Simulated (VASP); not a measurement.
# BeTe (F-43m) in VASP: settings compared, part 3 of 3

VASP 6.6.1.

### Step 4. Xc cell, PBEsol

POSCAR reads:

```
BeTe
1.0
    0.0000000000      2.7700000000      2.7700000000
    2.7700000000      0.0000000000      2.7700000000
    2.7700000000      2.7700000000      0.0000000000
Te Be
1 1
Direct
    0.7500000000      0.7500000000      0.7500000000
    0.0000000000      0.0000000000      0.0000000000
```

INCAR.step1 reads:

```
SYSTEM = BeTe
ALGO = Normal
EDIFF = 1E-7
EDIFFG = -0.005
ENCUT = 600
GGA = PS
GGA_COMPAT = .FALSE.
IBRION = 2
ISIF = 3
ISMEAR = 0
LASPH = .TRUE.
LCHARG = .FALSE.
LREAL = .FALSE.
LWAVE = .FALSE.
NELM = 150
NSW = 60
PREC = Accurate
SIGMA = 0.02
```

INCAR.step2 reads:

```
SYSTEM = BeTe
ALGO = Normal
EDIFF = 1E-7
EDIFFG = -0.005
ENCUT = 600
GGA = PS
GGA_COMPAT = .FALSE.
IBRION = 2
ISIF = 3
ISMEAR = 0
LASPH = .TRUE.
LCHARG = .FALSE.
LREAL = .FALSE.
LWAVE = .FALSE.
NELM = 150
NSW = 40
PREC = Accurate
SIGMA = 0.02
```

INCAR.step3 reads:

```
SYSTEM = BeTe
ALGO = Normal
EDIFF = 1E-7
ENCUT = 600
GGA = PS
GGA_COMPAT = .FALSE.
ISIF = 2
ISMEAR = 0
LASPH = .TRUE.
LCHARG = .FALSE.
LREAL = .FALSE.
LWAVE = .FALSE.
NBANDS = 11
NELM = 150
PREC = Accurate
SIGMA = 0.02
```

KPOINTS reads:

```
k-points
0
Gamma
  6 6 6
```

KPOINTS_OPT reads:

```
path GXWKGLUWLK,UX
8
line-mode
reciprocal
 0.0000000000  0.0000000000  0.0000000000  G
 0.5000000000  0.0000000000  0.5000000000  X

 0.5000000000  0.0000000000  0.5000000000  X
 0.5000000000  0.2500000000  0.7500000000  W

 0.5000000000  0.2500000000  0.7500000000  W
 0.3750000000  0.3750000000  0.7500000000  K

 0.3750000000  0.3750000000  0.7500000000  K
 0.0000000000  0.0000000000  0.0000000000  G

 0.0000000000  0.0000000000  0.0000000000  G
 0.5000000000  0.5000000000  0.5000000000  L

 0.5000000000  0.5000000000  0.5000000000  L
 0.6250000000  0.2500000000  0.6250000000  U

 0.6250000000  0.2500000000  0.6250000000  U
 0.5000000000  0.2500000000  0.7500000000  W

 0.5000000000  0.2500000000  0.7500000000  W
 0.5000000000  0.5000000000  0.5000000000  L

 0.5000000000  0.5000000000  0.5000000000  L
 0.3750000000  0.3750000000  0.7500000000  K

 0.6250000000  0.2500000000  0.6250000000  U
 0.5000000000  0.0000000000  0.5000000000  X
```

Potentials or basis: VASP PAW PBE potentials, release 64 (Te, Be).

Run with:

```
$ cat potpaw_PBE.64/Te/POTCAR potpaw_PBE.64/Be/POTCAR > POTCAR
$ cp INCAR.step1 INCAR
$ cp POSCAR.step1 POSCAR
$ mpirun -np 1 vasp_std > vasp.out
$ cp CONTCAR POSCAR
$ rm WAVECAR CHG
$ cp INCAR.step2 INCAR
$ mpirun -np 1 vasp_std > vasp.out
$ cp CONTCAR POSCAR
$ rm WAVECAR CHG
$ cp INCAR.step3 INCAR
$ mpirun -np 1 vasp_std > vasp.out
```

OUTCAR:

```text
SYSTEM = BeTe
   EDIFF = 1E-7
   ENCUT = 600
   GGA = PS
   ISIF = 2
   ISMEAR = 0
   LASPH = .TRUE.
   LREAL = .FALSE.
   NELM = 150
   PREC = Accurate

 ion  position               nearest neighbor table
   1  0.750  0.750  0.750-   2 2.43   2 2.43   2 2.43   2 2.43
   2  0.000  0.000  0.000-   1 2.43   1 2.43   1 2.43   1 2.43

  LATTYP: Found a face centered cubic cell.
 ALAT       =     5.6136074259

  Lattice vectors:

 A1 = (   0.0000000000,   2.8068037130,   2.8068037130)
 A2 = (   2.8068037130,   0.0000000000,   2.8068037130)
 A3 = (   2.8068037130,   2.8068037130,   0.0000000000)

Analysis of symmetry for initial positions (statically):
=====================================================================
 Subroutine PRICEL returns:
 Original cell was already a primitive cell.

 Routine SETGRP: Setting up the symmetry group for a
 face centered cubic supercell.

 Subroutine GETGRP returns: Found 24 space group operations
 (whereof 24 operations were pure point group operations)
 out of a pool of 48 trial point group operations.

The static configuration has the point symmetry T_d .

Analysis of symmetry for dynamics (positions and initial velocities):
=====================================================================
 Subroutine PRICEL returns:
 Original cell was already a primitive cell.

 Routine SETGRP: Setting up the symmetry group for a
 face centered cubic supercell.

 Subroutine GETGRP returns: Found 24 space group operations
 (whereof 24 operations were pure point group operations)
 out of a pool of 48 trial point group operations.

The dynamic configuration has the point symmetry T_d .

 Subroutine INISYM returns: Found 24 space group operations
 (whereof 24 operations are pure point group operations),
 and found     1 'primitive' translations

----------------------------------------------------------------------------------------

                                     Primitive cell

[... 112 lines left out ...]
   LEPSILON=     F    determine dielectric tensor
   LRPA    =     F    only Hartree local field effects (RPA)

   CSHIFT  =0.1000    complex shift for real part using Kramers Kronig

   OMEGAMAX=  -1.0    maximum frequency
 non-spin polarized calculation
 Gauss-broadening in eV      SIGMA  =   0.02
  energy-cutoff  :      600.00
  volume of cell :       44.22
 maximum number of plane-waves:      1492
   NGX = 15   NGY = 15   NGZ = 15

 number of electron       8.0000000 magnetization

 Free energy of the ion-electron system (eV)
  ---------------------------------------------------
  ext. energy  EPLUGINS =         0.00000000
  ---------------------------------------------------
  free energy    TOTEN  =        -8.20974600 eV

  energy without entropy =       -8.20974600  energy(sigma->0) =       -8.20974600

 E-fermi :   5.2611     XC(G=0):  -9.2388

 val. band max:        5.1161083032   @ k =   0.0000   0.0000   0.0000
 cond. band min:       6.9441649677   @ k =   0.5000   0.5000   0.0000
 fundamental gap:      1.8280566646
 Fermi energy:         5.2610812029

 k-point     1 :       0.0000    0.0000    0.0000
  band No.  band energies     occupation
      1      -7.2814      2.00000
      2       5.1161      2.00000
      3       5.1161      2.00000
      4       5.1161      2.00000
      5       8.7055      0.00000
      6       8.7055      0.00000
      7       8.7055      0.00000
      8       8.9185      0.00000
      9      13.3203      0.00000
     10      15.3768      0.00000
     11      15.3768      0.00000
[... 197 lines left out ...]
 k-point    16 :      -0.3333    0.5000    0.1667
  band No.  band energies     occupation
      1      -5.3789      2.00000
      2       0.2791      2.00000
      3       1.6568      2.00000
      4       1.9545      2.00000
      5       8.7285      0.00000
      6       9.3401      0.00000
      7      12.4327      0.00000
      8      12.7504      0.00000
      9      16.0808      0.00000
     10      16.9023      0.00000
     11      17.9845      0.00000

------------------------ aborting loop because EDIFF is reached ----------------------------------------

  FORCE on cell =-STRESS in cart. coord.  units (eV):
  Direction    XX          YY          ZZ          XY          YZ          ZX
  --------------------------------------------------------------------------------------
  -------------------------------------------------------------------------------------
  Total        0.0010445      0.0010445      0.0010445     -0.0000000     -0.0000000     -0.0000000
  in kB        0.0378390      0.0378390      0.0378390     -0.0000000     -0.0000000     -0.0000000
  external PRESSURE =       0.0378390 kB  Pullay stress =       0.0000000 kB

 VOLUME and BASIS-vectors are now :
 -----------------------------------------------------------------------------
  energy-cutoff  :      600.00
  volume of cell :       44.22
      direct lattice vectors                 reciprocal lattice vectors
     0.000000000  2.806803713  2.806803713    -0.178138570  0.178138570  0.178138570
     2.806803713  0.000000000  2.806803713     0.178138570 -0.178138570  0.178138570
     2.806803713  2.806803713  0.000000000     0.178138570  0.178138570 -0.178138570

 POSITION                                       TOTAL-FORCE (eV/Angst)
 -----------------------------------------------------------------------------------
      4.21021      4.21021      4.21021        -0.000000     -0.000000     -0.000000
      0.00000      0.00000      0.00000         0.000000      0.000000      0.000000
 -----------------------------------------------------------------------------------
    total drift:                               -0.000000     -0.000000     -0.000000

  FREE ENERGIE OF THE ION-ELECTRON SYSTEM (eV)
  ---------------------------------------------------
  free  energy   TOTEN  =        -8.2097459954 eV

  energy  without entropy=       -8.2097459954  energy(sigma->0) =       -8.20974600
```

Run time: 63 s. Hardware: 1 thread of Intel Xeon Platinum 8259CL at 2.50GHz (Skylake/Cascade Lake), shared host; peak memory 0.18 GiB.

What came out:

* Free energy: -8.2097 eV
* Relaxed volume: 22.11 Å³/atom
* Relaxed cell: a = 3.969 Å, b = 3.969 Å, c = 3.969 Å, α = 60.00°, β = 60.00°, γ = 60.00°
* Space group after relaxing (to 0.05 Å): F-43m (No. 216)
* Pressure after relaxing: 0.0 GPa
* Band gap on the k mesh: 1.83 eV, indirect (least direct gap 3.59 eV)
* Band gap along the path: 1.83 eV, indirect (least direct gap 3.59 eV)

The path:
```
step  energy change (eV)  largest force (eV/Å)  pressure (GPa)  volume (Å³)
   1              0.0000                0.0000            2.59        42.51
   2             -0.0126                0.0000           -0.56        44.65
   3             -0.0134                0.0000            0.00        44.22
```

Final structure:
```
Te Be
1.0
     0.00000    2.80680    2.80680
     2.80680    0.00000    2.80680
     2.80680    2.80680    0.00000
Te Be
1 1
Direct
  0.75000 0.75000 0.75000
  0.00000 0.00000 0.00000
```

Levels at the corners of the path, in eV from the valence-band top:
```tsv
point	band 1	band 2	band 3	band 4	band 5	band 6	band 7	band 8	band 9
Γ	-12.40	0.00	0.00	0.00	3.59	3.59	3.59	3.80	8.20
X	-10.52	-5.18	-2.70	-2.70	1.83	2.60	9.77	9.77	11.57
X	-10.52	-5.18	-2.70	-2.70	1.83	2.60	9.77	9.77	11.57
W	-10.49	-4.63	-3.79	-3.29	5.18	5.48	5.54	6.22	10.94
W	-10.49	-4.63	-3.79	-3.29	5.18	5.48	5.54	6.22	10.94
K	-10.54	-4.82	-3.98	-2.28	2.60	5.21	7.90	8.21	9.08
K	-10.54	-4.82	-3.98	-2.28	2.60	5.21	7.90	8.21	9.08
Γ	-12.40	0.00	0.00	0.00	3.59	3.59	3.59	3.80	8.20
Γ	-12.40	0.00	0.00	0.00	3.59	3.59	3.59	3.80	8.20
L	-11.02	-5.64	-1.15	-1.15	3.06	4.55	4.55	7.66	10.88
L	-11.02	-5.64	-1.15	-1.15	3.06	4.55	4.55	7.66	10.88
U	-10.54	-4.82	-3.98	-2.28	2.60	5.21	7.90	8.21	9.08
U	-10.54	-4.82	-3.98	-2.28	2.60	5.21	7.90	8.21	9.08
W	-10.49	-4.63	-3.79	-3.29	5.18	5.48	5.54	6.22	10.94
W	-10.49	-4.63	-3.79	-3.29	5.18	5.48	5.54	6.22	10.94
L	-11.02	-5.64	-1.15	-1.15	3.06	4.55	4.55	7.66	10.88
L	-11.02	-5.64	-1.15	-1.15	3.06	4.55	4.55	7.66	10.88
K	-10.54	-4.82	-3.98	-2.28	2.60	5.21	7.90	8.21	9.08
U	-10.54	-4.82	-3.98	-2.28	2.60	5.21	7.90	8.21	9.08
X	-10.52	-5.18	-2.70	-2.70	1.83	2.60	9.77	9.77	11.57
```

Caveat: the PAW data sets were made with another functional, which shifts forces and pressure a little; spin-orbit coupling is left out, which moves the levels of the heavy elements.

### Step 5. Elastic constants, LDA

INCAR reads:

```
SYSTEM = BeTe
PREC = Accurate
ENCUT = 600
EDIFF = 1E-8
ISMEAR = -1
SIGMA = 0.05
LREAL = .FALSE.
LASPH = .TRUE.
NELM = 80
ALGO = Normal
ISIF = 3
LWAVE = .FALSE.
LCHARG = .FALSE.
GGA = CA
IBRION = 6
NFREE = 2
POTIM = 0.015
NSW = 1
```

KPOINTS reads:

```
regular mesh
0
G
  6 6 6
  0 0 0
```

POSCAR is that of step 4.

Potentials or basis: VASP PAW LDA potentials, release 64 (Te, Be).

Run with:

```
$ cat potpaw_LDA.64/Te/POTCAR potpaw_LDA.64/Be/POTCAR > POTCAR
$ mpirun -np 1 vasp_std > vasp.out
```

Run time: 5.9 min. Hardware: 1 thread of AMD EPYC 7R13, shared host; peak memory 0.16 GiB.

The run converged. Its results:

* Elastic constants C11, C12, C44: 109, 46, 54 GPa
* Voigt bulk modulus: 67 GPa
* Highest phonon frequency at Γ, LO-TO splitting left out: 489 cm⁻¹

Phonon frequencies in cm⁻¹ (negative: imaginary):
```tsv
q point	frequencies
(0.000, 0.000, 0.000)	0 0 0 489 489 489
```

Elastic tensor in Voigt notation (GPa, in the Cartesian axes of the cell as first typed):
```
109  46  46   0   0   0
 46 109  46   0   0   0
 46  46 109   0   0   0
  0   0   0  54   0   0
  0   0   0   0  54   0
  0   0   0   0   0  54
```

Clamped-ion elastic tensor (GPa):
```
109  46  46   0   0   0
 46 109  46   0   0   0
 46  46 109   0   0   0
  0   0   0  70   0   0
  0   0   0   0  70   0
  0   0   0   0   0  70
```

Pressure term: the cell is under a pressure of 0.83 GPa, the mean of the first three numbers on the first "in kB" line of OUTCAR. That line isn't among those quoted here. With IBRION = 6, VASP's tables follow a convention in which the nine constants of the upper-left block (C11, C12, …, C33) lack the cell's pressure, while stability, moduli and sound speeds follow from the slopes of stress against strain, which include it. So 0.83 GPa was added to those nine, and the others, such as C44, are unchanged. That makes C11 109 GPa in place of 108, and the Voigt bulk modulus 67 GPa in place of 66.

### Step 6. Elastic constants, PBEsol

INCAR reads:

```
ALGO     = Normal         # electronic algorithm
EDIFF    = 1E-8           # SCF threshold, eV
ENCUT    = 600            # plane-wave cutoff, eV
GGA      = PS             # functional
IBRION   = 6              # ionic algorithm
ISIF     = 3              # what is computed and relaxed
ISMEAR   = -1             # smearing method
LASPH    = T              # aspherical terms in the spheres
LCHARG   = F              # write CHGCAR
LREAL    = F              # projectors in reciprocal space
LWAVE    = F              # write WAVECAR
NBANDS   = 11             # bands
NELM     = 100            # most SCF steps
NFREE    = 2            
NSW      = 1              # ionic steps
POTIM    = 0.015          # step
PREC     = Accurate       # precision mode
SIGMA    = 0.05           # smearing width, eV
```

KPOINTS reads:

```
k-points
0
Gamma
  6 6 6
```

POSCAR is that of step 5.

Potentials or basis: VASP PAW PBE potentials, release 64 (Te, Be).

Run with:

```
$ cat potpaw_PBE.64/Te/POTCAR potpaw_PBE.64/Be/POTCAR > POTCAR
$ mpirun -np 1 vasp_std > vasp.out
```

It took 7.6 min on 1 thread of AMD EPYC 7R13, shared host; peak memory 0.21 GiB.

The run converged. Its results:

```yaml
Elastic_constants_C11_C12_C44: 111, 50, 54 GPa
Voigt_bulk_modulus: 70 GPa
Highest_phonon_frequency_at_Γ_LO-TO_splitting_left_out: 497 cm⁻¹
```

Phonon frequencies in cm⁻¹ (negative: imaginary):
```tsv
q point	frequencies
(0.000, 0.000, 0.000)	0 0 0 497 497 497
```

Elastic tensor in Voigt notation (GPa, in the Cartesian axes of the cell as first typed):
```
111  50  50   0   0   0
 50 111  50   0   0   0
 50  50 111   0   0   0
  0   0   0  54   0   0
  0   0   0   0  54   0
  0   0   0   0   0  54
```

Clamped-ion elastic tensor (GPa):
```
111  50  50   0   0   0
 50 111  50   0   0   0
 50  50 111   0   0   0
  0   0   0  72   0   0
  0   0   0   0  72   0
  0   0   0   0   0  72
```

Pressure term: here the cell is under a pressure of 2.6 GPa, so 2.6 GPa was added to the nine constants of the upper-left block (C11, C12, …, C33). That makes C11 111 GPa in place of 108, and the Voigt bulk modulus 70 GPa in place of 68.

Caveat: the cell is under stress, which shifts elastic constants; the PAW data sets were made with another functional, which shifts forces and pressure a little.

### Step 7. Summary

| task | level | potentials or basis | cell | smearing | dipole correction | ions in elastic constants | gap on the mesh (eV) | pressure (GPa) |
| --- | --- | --- | --- | --- | --- | --- | --- | --- |
| xc cell | PBE exchange only | VASP PAW PBE potentials, release 64 (Te, Be) | relaxed | gaussian 0.02 eV | - | - | 2.50 | 0.0 |
| xc cell | PBE | VASP PAW PBE potentials, release 64 (Te, Be) | relaxed | gaussian 0.02 eV | - | - | 2.02 | 0.0 |
| xc cell | PBEsol | VASP PAW PBE potentials, release 64 (Te, Be) | relaxed | gaussian 0.02 eV | - | - | 1.83 | 0.0 |
| elastic constants | LDA | VASP PAW LDA potentials, release 64 (Te, Be) | as given | fermi-dirac 0.05 eV | no | relaxed | - | - |
| elastic constants | PBEsol | VASP PAW PBE potentials, release 64 (Te, Be) | as given | fermi-dirac 0.05 eV | no | relaxed | - | - |

Alike in all rows: no spin polarisation; k mesh 6 × 6 × 6; cutoff (eV) 600.

Caveats: spin-orbit coupling is left out, which moves the levels of the heavy elements (some runs); the PAW data sets were made with another functional, which shifts forces and pressure a little (some runs); the volume moved by over 15 % at a fixed basis, so the end points are rough (some runs); the cell is under stress, which shifts elastic constants (some runs).

Total energies depend on the potentials used, so only differences within one code and one set of settings carry meaning.
